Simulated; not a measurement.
# BH3OF at 6 levels of theory: results, times and hardware

BH3OF has 6 atoms, and is taken here with a charge of +1 and with spin multiplicity 1. A run at the CCSD(T)/def2-TZVPP level (135 basis functions) finished in 7.0 s, on 2 threads of an Arm Neoverse V1.

Neighbour distances: B–O 1.21 Å, F–H 0.93 Å, O–H 1.03 Å, B–H 1.17 Å. No bond of normal length joins BH2O and HF, which come within 1.37 Å. Single points, computed with an electronic-structure code. Settings: def2-TZVPP (135 functions). Hardware for each run: 2 threads of an Arm Neoverse V1.

| Method | Energy (hartree) | Correlation energy (hartree) | HOMO–LUMO gap (eV) | Wall time | Notes |
| --- | --- | --- | --- | --- | --- |
| PBE-D4 | −201.32232 | – | – | 0.95 s |  |
| r²SCAN-D4 | −201.44200 | – | – | 2.1 s |  |
| B3LYP-D4 | −201.55338 | – | – | 1.4 s |  |
| PBE0-D4 | −201.32691 | – | 11.83 | 1.1 s |  |
| ωB97M-V | −201.47827 | – | – | 3.8 s |  |
| CCSD(T) | −201.19887 | −0.61777 | – | 7.0 s | 3 frozen orbitals |

At the same numerical settings on the same kind of machine, ωB97M-V took about 1.8 times as long as r²SCAN-D4, and CCSD(T) about 3.3 times.

The CCSD(T) run was launched with `dft run in.yaml --threads 2 --pin off --events-out ev --progress --plain --max-ram 4352MiB`.

Times are wall-clock times, each measured once on a host shared with other jobs, which makes it rough. The program was a development build of December 2026, and later builds may differ in speed. Unless noted, its times include a search for a lower state from other starts. The results hold for the settings shown, and need not be converged.
